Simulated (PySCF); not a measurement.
# BNH5Br: results and run times by method

BNH5Br (SMILES [NH3+][BH2-]Br) has 8 atoms, and is taken here as neutral and with spin multiplicity 1. A TDDFT calculation at the PBE0/def2-SVPD level (121 basis functions) finished in 9.4 s in PySCF, on 1 thread of an Arm Neoverse V1. Every run below took under ten seconds.

Neighbour distances: B–Br 1.99 Å, B–N 1.65 Å, N–H 1.02 Å, B–H 1.19 Å. TDDFT calculations with polarisability, computed with PySCF 2.14.0 (with in-house routines). Settings: density fitting. Each run used 1 thread of an Arm Neoverse V1.
- PW91 (pcSseg-1, 100 functions; 6 singlets): 9.2 s; lowest singlet excitation 4.66 eV, HOMO–LUMO gap 4.64 eV
- PBE0 (def2-SVPD, 121 functions; 6 singlets and 2 triplets; also fields on a grid): 9.4 s; lowest singlet excitation 5.48 eV, HOMO–LUMO gap 6.52 eV

No ratio is drawn from the two times, since the runs differ in settings.

Each time is the wall time of a single run on a host shared with other jobs, which makes it rough. The results hold for the settings shown, and need not be converged.
